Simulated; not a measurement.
# How long does r²SCAN take for AlBSiH5Cl?

AlBSiH5Cl has 9 atoms, and is taken here as neutral and with spin multiplicity 1. A geometry optimisation at the r²SCAN/STO-3G level (37 basis functions) finished in 67 s, on 1 thread of an Arm Neoverse V1. Every run below took under five minutes.

Neighbour distances at the start include: Al–Cl 2.71 Å, Al–Si 2.43 Å, B–Cl 1.72 Å, Al–B 2.10 Å. Geometry optimisations, computed with an electronic-structure code.

| Method | Basis | Energy (hartree) | Dipole (D) | Wall time | Hardware |
| --- | --- | --- | --- | --- | --- |
| PBE-D4 | def2-SVP (93 functions) | −1019.10624 | 0.64 | 45 s | 2 threads, Arm Neoverse V1 |
| r²SCAN | STO-3G (37 functions) | −1008.31647 | 1.69 | 67 s | 1 thread, Arm Neoverse V1 |

No ratio is drawn from the two times, since the runs differ in hardware and settings.

The r²SCAN/STO-3G run was launched with `dft run input.yaml --threads 1 --pin off --max-ram 2048MiB --backend cpu --events-out ev --progress --plain --runs-dir out`.

Times are wall-clock times, each measured once on a shared host, where other jobs can slow it. The program was a development build of December 2026, and later builds may differ in speed. Unless noted, its times include a search for a lower state from other starts. Results belong to these settings; their convergence is not shown here.
